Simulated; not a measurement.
# Timings for TaC: PBEsol and r²SCAN

The system is a periodic cell of composition TaC. A relaxation of the atoms and part of the cell at the r²SCAN level (2 atoms, 11×11×15 k mesh) finished in 17 s, on 4 threads of an Arm Neoverse V2. Every run below took under a minute.

Starting cell: 2 atoms, edges of 3.120, 3.120 and 3.159 Å, angles of 60.4°, 60.4° and 90°, 11.00 Å³ per atom. Relaxation of the atoms and part of the cell, run with an electronic-structure code. Settings: plane waves to 500 eV with PAW; an 11×11×15 k mesh; no spin polarisation. r²SCAN took 17 s on 4 threads of an Arm Neoverse V2. Result: relaxed volume 10.92 Å³/atom, no gap.

Starting cell: 4 atoms, space group I4/mmm, edges of 4.321, 4.321 and 3.151 Å, angles of 90°, 133.3° and 90°, 10.70 Å³ per atom. Relaxation of the atoms and part of the cell, run with an electronic-structure code. Settings: plane waves to 420 eV with PAW; an 8×8×15 k mesh; no spin polarisation. PBEsol took 17 s on 4 threads of an Intel Xeon Platinum 8488C (Sapphire Rapids). Result: relaxed volume 10.46 Å³/atom, no gap.

The r²SCAN run was launched with `dft run input.yaml --threads 4 --pin off --max-ram 10240MiB --backend cpu --events-out ev --progress --plain --runs-dir out`.

Times are wall-clock times, each measured once on a host shared with other jobs, which makes it rough. The program was a development build of December 2026, and later builds may differ in speed. The results hold for the settings shown, and need not be converged.
